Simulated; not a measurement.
C8H12Ge at 11 levels of theory: results, times and hardware

C8H12Ge (SMILES C=[CH][Ge]([CH]=C)([CH]=C)[CH]=C) has 21 atoms, and is taken here as neutral and with spin multiplicity 1. A run at the CCSD(T)/def2-TZVPP level (464 basis functions) took 36 s, on one NVIDIA H100 GPU and 4 threads of an AMD EPYC 7R13 (Zen 3). Every run below took under a minute.

Neighbour distances: Ge–C 1.94 to 1.95 Å, C–C 1.33 Å, C–H 1.09 Å. Single points, computed with an electronic-structure code. Each run used one NVIDIA H100 GPU and 4 threads of an AMD EPYC 7R13 (Zen 3).

Method     Basis                       Energy (hartree)  Correlation energy (hartree)  HOMO–LUMO gap (eV)  Dipole (D)  Wall time  Notes
LDA        def2-TZVPP (464 functions)  −2382.99145       –                             4.89                –           2.6 s
BLYP-D4    def2-TZVPP (464 functions)  −2389.04221       –                             4.98                –           2.2 s
B97M-V     def2-TZVPP (464 functions)  −2388.72108       –                             5.47                –           4.3 s
r²SCAN-D4  def2-TZVPP (464 functions)  −2388.89668       –                             5.38                0.15        3.0 s      also forces
HSE06-D4   def2-TZVPP (464 functions)  −2388.44004       –                             6.31                –           3.4 s
LC-ωPBE    def2-TZVPP (464 functions)  −2388.59211       –                             12.05               –           3.9 s
PBE0-D4    def2-TZVPP (464 functions)  −2388.45952       –                             7.09                –           3.7 s
B2PLYP     def2-TZVPP (464 functions)  −2388.44139       –                             –                   –           8.0 s      17 frozen orbitals
MP2        def2-QZVPP (905 functions)  −2387.27201       −1.89035                      –                   –           8.5 s      17 frozen orbitals
RPA@PBE    def2-TZVPP (464 functions)  −2387.75248       −2.52597                      –                   –           3.3 s      17 frozen orbitals
CCSD(T)    def2-TZVPP (464 functions)  −2387.01571       −1.68843                      –                   –           36 s       17 frozen orbitals

No ratio to LDA/def2-TZVPP is drawn for the higher levels, because of different settings or a GPU on a shared host.

The CCSD(T)/def2-TZVPP run was launched with:
    dft run in.yaml --threads 4 --pin off --events-out ev --progress --plain --max-ram 63488MiB --backend cuda --devices 0, --max-vram 37GiB

Each time is the wall time of a single run on a host shared with other jobs, which makes it rough. Other jobs may have used the GPU too. The times of the program are those of a development build of December 2026. Unless noted, its times include a search for a lower state from other starts. The results hold for the settings shown, and need not be converged.
